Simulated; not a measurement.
Timings for C2H5GeNOSi: r²SCAN, CCSD(T) and more

C2H5GeNOSi (SMILES N#C[SiH]([GeH3])C=O) has 11 atoms, and is taken here as neutral and with spin multiplicity 1. A run at the CCSD(T)/def2-SVP level (131 basis functions) finished in 11 s, on 2 threads of an Intel Xeon 6975P-C (Granite Rapids). Every run below took under a minute.

Neighbour distances include: Ge–Si 2.38 Å, Si–C 1.86 to 1.94 Å, C–O 1.20 Å, C–N 1.16 Å. Single points, computed with an electronic-structure code. Each run used 2 threads of an Intel Xeon 6975P-C (Granite Rapids).

Method   Basis                       Energy (hartree)  Correlation energy (hartree)  Wall time  Notes
MP2      def2-TZVPP (284 functions)  −2573.42561       −1.09550                      7.8 s      18 frozen orbitals
CCSD(T)  def2-SVP (131 functions)    −2572.69935       −0.98333                      11 s       18 frozen orbitals

No cost ratio is given, since the runs differ in settings.

Another geometry was used too. Neighbour distances include: Ge–Si 2.34 Å, Si–C 1.87 to 1.93 Å, C–O 1.21 Å, C–N 1.15 Å. Single point, computed with an electronic-structure code. Settings: def2-SVP (131 functions); no search from other starts. r²SCAN-D4 took 1.6 s on 2 threads of an Intel Xeon 6975P-C (Granite Rapids). Result: energy −2574.99029 hartree, HOMO–LUMO gap 3.32 eV.

The CCSD(T)/def2-SVP run was launched with:
    dft run input.yaml --threads 2 --pin off --max-ram 5220MiB --events-out events.jsonl --progress --plain --runs-dir runs

Each time is the wall time of a single run on a shared host, where other jobs can slow it. The program was a development build of December 2026, and later builds may differ in speed. Unless noted, its times include a search for a lower state from other starts. Results belong to these settings; their convergence is not shown here.
